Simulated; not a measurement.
# How long does r²SCAN take for SrCd?

The system is a crystal of composition SrCd. A relaxation of cell and atoms at the r²SCAN level (2 atoms, 16×16×12 k mesh) took 3.5 min, on 1 thread of an Intel Xeon Platinum 8488C (Sapphire Rapids). Every run below took under five minutes.

Starting cell: 2 atoms, space group P4/mmm, edges of 3.687, 3.687 and 4.832 Å, angles of 90°, 32.84 Å³ per atom. Relaxations of cell and atoms, run with an electronic-structure code. Settings: a 16×16×12 k mesh; no spin polarisation.

| Method | Basis | Relaxed volume (Å³/atom) | Gap (eV) | Wall time | Hardware | Notes |
| --- | --- | --- | --- | --- | --- | --- |
| PBE | PAW, 420 eV | 33.72 | none | 4.3 min | 1 thread, Intel Xeon Platinum 8259CL (Cascade Lake) | also fields on a grid |
| r²SCAN | PAW, 500 eV | 32.94 | none | 3.5 min | 1 thread, Intel Xeon Platinum 8488C (Sapphire Rapids) |  |

No cost ratio is given, since the runs differ in hardware and settings.

The r²SCAN run was launched with `dft run input.yaml --threads 1 --pin off --max-ram 3072MiB --backend cpu --events-out ev --progress --plain --runs-dir out`.

Each time is the wall time of a single run on a shared host, where other jobs can slow it. The program was a development build of December 2026, and later builds may differ in speed. The results hold for the settings shown, and need not be converged.
